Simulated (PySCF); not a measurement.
How long does PBE0 take for C8H16Si?

C8H16Si (SMILES CCC1CC(C2CC2)[SiH2]1) has 25 atoms, and is taken here as neutral and with spin multiplicity 1. An NMR calculation at the PBE0/pcSseg-1 level (240 basis functions) needed 98 s in PySCF, on 1 thread of an Arm Neoverse N1.

Neighbour distances: Si–C 1.90 to 1.91 Å, C–C 1.50 to 1.56 Å, Si–H 1.50 Å, C–H 1.09 to 1.11 Å. NMR calculations, run with PySCF 2.14.0 (with in-house routines). Settings: pcSseg-1 (240 functions); density fitting. Each one ran with 1 thread of an Arm Neoverse N1.

Method  Mean C shielding (ppm)  Mean H shielding (ppm)  HOMO–LUMO gap (eV)  Wall time  Notes
KT2     161.1                   29.56                   5.91                2.1 min
PBE0    164.2                   29.75                   8.03                98 s       also field gradients

No cost ratio is given, since the runs differ in settings.

Each time is the wall time of a single run on a host shared with other jobs, which makes it rough. Results belong to these settings; their convergence is not shown here.
